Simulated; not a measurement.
# The cost of calculations on AlSi2NH8O2

AlSi2NH8O2 (SMILES [NH2][AlH][O][SiH2]O[SiH3]) has 14 atoms, and is taken here as neutral and with spin multiplicity 1. A run at the CCSD(T)/def2-SVP level (136 basis functions) finished in 34 s, on 2 threads of an Arm Neoverse V1. Every run below took under a minute.

Neighbour distances include: Si–O 1.63 to 1.66 Å, Al–O 1.71 Å, Al–N 1.76 Å, Si–H 1.49 to 1.50 Å. Single points, run with an electronic-structure code. Each one ran with 2 threads of an Arm Neoverse V1.

| Method | Basis | Energy (hartree) | Correlation energy (hartree) | Wall time | Notes |
| --- | --- | --- | --- | --- | --- |
| MP2 | def2-TZVPP (331 functions) | −1030.00618 | −1.00791 | 17 s | 18 frozen orbitals |
| CCSD(T) | def2-SVP (136 functions) | −1029.30362 | −0.87190 | 34 s | 18 frozen orbitals |

No cost ratio is given, since the runs differ in settings.

Another geometry was used too. Neighbour distances include: Si–O 1.62 to 1.63 Å, Al–O 1.68 Å, Al–N 1.78 Å, Si–H 1.46 Å. Single point, run with an electronic-structure code. Settings: def2-SVP (136 functions); no search from other starts. r²SCAN-D4 took 3.3 s on 2 threads of an Arm Neoverse V1. Result: energy −1031.02536 hartree, HOMO–LUMO gap 6.07 eV.

The CCSD(T)/def2-SVP run was launched with `dft run input.yaml --threads 2 --pin off --max-ram 6090MiB --events-out events.jsonl --progress --plain --runs-dir runs`.

Each time is the wall time of a single run on a host shared with other jobs, which makes it rough. The times of the program are those of a development build of December 2026. Unless noted, its times include a search for a lower state from other starts. The results hold for the settings shown, and need not be converged.
